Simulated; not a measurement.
# What r²SCAN and CCSD(T) cost for C2H3AlBF

C2H3AlBF (SMILES [F][AlH][B]1C=C1) has 8 atoms, and is taken here as neutral and with spin multiplicity 1. A run at the CCSD(T)/def2-SVP level (89 basis functions) needed 12 s, on 1 thread of an Intel Xeon at 2.5 GHz (Skylake/Cascade Lake).

Neighbour distances include: Al–F 1.67 Å, Al–B 2.08 Å, C–C 1.34 Å, B–C 1.49 Å. Single points, run with an electronic-structure code. Each one ran with 1 thread of an Intel Xeon at 2.5 GHz (Skylake/Cascade Lake).
- MP2 (def2-TZVPP, 208 functions; 9 frozen orbitals): 13 s; energy −444.34480 hartree, correlation energy −0.71741 hartree
- CCSD(T) (def2-SVP, 89 functions; 9 frozen orbitals): 12 s; energy −443.92829 hartree, correlation energy −0.62449 hartree

No ratio is drawn from the two times, since the runs differ in settings.

Another geometry was used too. Neighbour distances include: Al–F 1.66 Å, Al–B 2.04 Å, C–C 1.34 Å, B–C 1.50 Å. Single point, computed with an electronic-structure code. Settings: def2-SVP (89 functions); no search from other starts. r²SCAN-D4 took 4.2 s on 1 thread of an Intel Xeon at 2.5 GHz (Skylake/Cascade Lake). Result: energy −444.77206 hartree.

The CCSD(T)/def2-SVP run was launched with `dft run input.yaml --threads 1 --pin off --max-ram 2610MiB --events-out events.jsonl --progress --plain --runs-dir runs`.

Times are wall-clock times, each measured once on a host shared with other jobs, which makes it rough. The program was a development build of December 2026, and later builds may differ in speed. Unless noted, its times include a search for a lower state from other starts. Results belong to these settings; their convergence is not shown here.
